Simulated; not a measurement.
What PBEsol and HSE06 cost for Ba8CaZr7O24

The system is a supercell of composition Ba8CaZr7O24 with a charge of −2 per cell. A run at the HSE06 level (40 atoms, 1×1×1 shifted k mesh) took 1.9 min, on 7 threads of an Arm Neoverse V2. Every run below took under five minutes.

Cell: 40 atoms, edges of 8.362 Å, angles of 90°, 14.62 Å³ per atom. Single point with forces, populations and analysis of states, computed with an electronic-structure code. Settings: plane waves to 420 eV with PAW; a 1×1×1 shifted k mesh; no spin polarisation; symmetry off. HSE06 took 1.9 min on 7 threads of an Arm Neoverse V2. Result: gap 5.49 eV, largest force 0.255 eV/Å.

Starting cell: 40 atoms, edges of 8.362 Å, angles of 90°, 14.62 Å³ per atom. Its atoms' positions may differ from those above. Relaxation of the atoms, run with an electronic-structure code. Further output: populations. Settings: plane waves to 420 eV with PAW; a 1×1×1 shifted k mesh; no spin polarisation; symmetry off. PBEsol took 23 s on 7 threads of an Arm Neoverse V2. Result: gap 3.86 eV.

The HSE06 run was launched with:
    dft run in.yaml --threads 7 --pin off --max-ram 13300MiB --runs-dir r --events-out ev --progress --plain

Each time is the wall time of a single run on a shared host, where other jobs can slow it. The program was a development build of December 2026, and later builds may differ in speed. Gaps lie between the cell's highest filled and lowest empty level on the k mesh. The 1×1×1 mesh is coarse, and a denser one would cost more. Results belong to these settings; their convergence is not shown here.
